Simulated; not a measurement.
The cost of calculations on MoCu2N3

The system is a crystal of composition MoCu2N3. A run at the r²SCAN level (6 atoms, 12×12×4 k mesh) took 35 s, on 1 thread of an Arm Neoverse V1. Every run below took under five minutes.

Cell: 6 atoms, space group P-6m2, edges of 2.905, 2.905 and 8.912 Å, angles of 90°, 90° and 120°, 10.85 Å³ per atom. Single points with forces and stress, run with an electronic-structure code. Settings: a 12×12×4 k mesh; no spin polarisation. Each one ran with 1 thread of an Arm Neoverse V1.

Method  Basis        Gap (eV)  Pressure (GPa)  Largest force (eV/Å)  Wall time  Notes
PBE     PAW, 420 eV  none      0.0             0.004                 1.9 min    also bands on a path, DOS, Bader charges, populations and fields on a grid
r²SCAN  PAW, 500 eV  none      −4.5            0.135                 35 s

No ratio is drawn from the two times, since the runs differ in settings.

The r²SCAN run was launched with:
    dft run input.yaml --threads 1 --pin off --max-ram 2560MiB --backend cpu --events-out ev --progress --plain --runs-dir out

Each time is the wall time of a single run on a shared host, where other jobs can slow it. The times of the program are those of a development build of December 2026. The results hold for the settings shown, and need not be converged.
